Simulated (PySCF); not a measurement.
# C5H9FO at 2 levels of theory: results, times and hardware

C5H9FO (SMILES CC1CCOC1F) has 16 atoms, and is taken here as neutral and with spin multiplicity 1. A run at the PBE0/def2-SVP level (143 basis functions) finished in 6.3 s in PySCF, on 1 thread of an AMD EPYC 7B13 (Zen 3).

Neighbour distances: C–F 1.39 Å, C–O 1.37 to 1.43 Å, C–C 1.52 to 1.53 Å, C–H 1.09 to 1.10 Å. NMR calculation with field gradients, computed with PySCF 2.14.0 (with in-house routines). Settings: pcSseg-1 (164 functions); density fitting; continuum solvent, cyclohexane. B97-2 took 17 s on 1 thread of an AMD EPYC 7B13 (Zen 3). Result: mean C shielding 129.7 ppm, mean H shielding 29.14 ppm, HOMO–LUMO gap 9.26 eV.

The geometry is the same as above. Single point, computed with PySCF 2.14.0 (with in-house routines). Settings: def2-SVP (143 functions); density fitting; continuum solvent, cyclohexane. PBE0 took 6.3 s on 1 thread of an AMD EPYC 7B13 (Zen 3). Result: energy −370.33813 hartree, HOMO–LUMO gap 9.78 eV, dipole 2.69 D.

Each time is the wall time of a single run on a host shared with other jobs, which makes it rough. The results hold for the settings shown, and need not be converged.
